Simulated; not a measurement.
# Timings for CH7NSn: LDA, CCSD(T) and more

CH7NSn (SMILES N[CH2][SnH3]) has 10 atoms, and is taken here as neutral and with spin multiplicity 1. A run at the CCSD(T)/def2-TZVPP level (210 basis functions) finished in 1.8 min, on 2 threads of an Arm Neoverse V2. Every run below took under five minutes.

Neighbour distances include: Sn–C 2.16 Å, C–N 1.45 Å, Sn–H 1.71 Å, N–H 1.01 Å. Single points, run with an electronic-structure code. Settings: core potential. Each one ran with 2 threads of an Arm Neoverse V2.

| Method | Basis | Energy (hartree) | Correlation energy (hartree) | HOMO–LUMO gap (eV) | Dipole (D) | Wall time | Notes |
| --- | --- | --- | --- | --- | --- | --- | --- |
| LDA | def2-TZVPP (210 functions) | −310.16035 | – | 4.90 | – | 1.2 s |  |
| revPBE-D4 | def2-TZVPP (210 functions) | −311.40031 | – | 5.01 | – | 2.1 s |  |
| B97M-V | def2-TZVPP (210 functions) | −311.36201 | – | 5.54 | – | 9.0 s |  |
| r²SCAN-D4 | def2-TZVPP (210 functions) | −311.38788 | – | 5.75 | 1.73 | 4.6 s | also forces |
| HSE06-D4 | def2-TZVPP (210 functions) | −311.25168 | – | 6.35 | – | 2.8 s |  |
| LC-ωPBE | def2-TZVPP (210 functions) | −311.35210 | – | 11.70 | – | 2.5 s |  |
| PBE0-D4 | def2-TZVPP (210 functions) | −311.25982 | – | 7.11 | – | 2.7 s |  |
| PBE-QIDH | def2-TZVPP (210 functions) | −311.04689 | – | – | – | 5.5 s | 6 frozen orbitals |
| MP2 | def2-QZVPP (406 functions) | −310.72052 | −0.97593 | – | – | 18 s | 6 frozen orbitals |
| RPA@PBE | def2-TZVPP (210 functions) | −310.86597 | −1.16971 | – | – | 6.0 s | 6 frozen orbitals |
| CCSD(T) | def2-TZVPP (210 functions) | −310.52925 | −0.79142 | – | – | 1.8 min | 6 frozen orbitals |

On like hardware and at like settings, PBE-QIDH/def2-TZVPP took about 4.4 times as long as LDA/def2-TZVPP, RPA@PBE/def2-TZVPP about 4.8 times and CCSD(T)/def2-TZVPP about 86 times. No ratio to LDA/def2-TZVPP is drawn for r²SCAN-D4/def2-TZVPP or MP2/def2-QZVPP, since the runs differ in settings.

The CCSD(T)/def2-TZVPP run was launched with `dft run in.yaml --threads 2 --pin off --events-out ev --progress --plain --max-ram 4352MiB`.

Each time is the wall time of a single run on a shared host, where other jobs can slow it. The program was a development build of December 2026, and later builds may differ in speed. Unless noted, its times include a search for a lower state from other starts. Results belong to these settings; their convergence is not shown here.
